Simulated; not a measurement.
C6H7NO: results and run times by method

C6H7NO (SMILES O=CNC1=CC=CC1) has 15 atoms, and is taken here as neutral and with spin multiplicity 3, which need not be its ground state. A run at the PBE0/def2-SVPD level (219 basis functions) finished in 19 s, on 2 threads of an Arm Neoverse V2.

Neighbour distances include: C–O 1.21 Å, C–N 1.37 to 1.39 Å, C–C 1.35 to 1.51 Å, N–H 1.01 Å. Single point, run with an electronic-structure code. Settings: def2-SVPD (219 functions); unrestricted. PBE0 took 19 s on 2 threads of an Arm Neoverse V2. Result: energy −362.04434 hartree.

Another geometry was used too. Neighbour distances include: C–O 1.20 Å, C–N 1.36 to 1.39 Å, C–C 1.34 to 1.49 Å, N–H 1.01 Å. Single point, computed with an electronic-structure code. Settings: def2-SVP (147 functions); unrestricted; no search from other starts. r²SCAN-D4 took 9.0 s on 2 threads of an Arm Neoverse V2. Result: energy −362.23645 hartree.

The PBE0/def2-SVPD run was launched with:
    dft run input.yaml --threads 2 --pin off --max-ram 5220MiB --events-out events.jsonl --progress --plain --runs-dir runs

Times are wall-clock times, each measured once on a shared host, where other jobs can slow it. The times of the program are those of a development build of December 2026. Unless noted, its times include a search for a lower state from other starts. Results belong to these settings; their convergence is not shown here.
